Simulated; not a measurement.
# How long does CCSD(T) take for C2H8BIn?

C2H8BIn (SMILES [BH3-][In+][CH2]C) has 12 atoms, and is taken here as neutral and with spin multiplicity 1. A run at the CCSD(T)/def2-SVP level (108 basis functions) finished in 13 s, on 2 threads of an Arm Neoverse V1. Every run below took under a minute.

Neighbour distances include: In–C 2.23 Å, In–B 2.28 Å, C–C 1.53 Å, C–H 1.10 Å. Single points, computed with an electronic-structure code. Settings: core potential. Hardware for each run: 2 threads of an Arm Neoverse V1.

| Method | Basis | Energy (hartree) | Correlation energy (hartree) | Wall time | Notes |
| --- | --- | --- | --- | --- | --- |
| MP2 | def2-TZVPP (255 functions) | −295.05567 | −0.77555 | 6.9 s | 7 frozen orbitals |
| CCSD(T) | def2-SVP (108 functions) | −294.71650 | −0.55713 | 13 s | 7 frozen orbitals |

No cost ratio is given, since the runs differ in settings.

Another geometry was used too. Neighbour distances include: In–C 2.39 Å, In–B 2.47 Å, C–C 1.53 Å, C–H 1.09 to 1.10 Å. Single point, run with an electronic-structure code. Settings: def2-SVP (108 functions); no search from other starts; core potential. r²SCAN-D4 took 2.1 s on 2 threads of an Arm Neoverse V1. Result: energy −295.88042 hartree.

The CCSD(T)/def2-SVP run was launched with `dft run input.yaml --threads 2 --pin off --max-ram 4350MiB --events-out events.jsonl --progress --plain --runs-dir runs`.

Times are wall-clock times, each measured once on a shared host, where other jobs can slow it. The program was a development build of December 2026, and later builds may differ in speed. Unless noted, its times include a search for a lower state from other starts. Results belong to these settings; their convergence is not shown here.
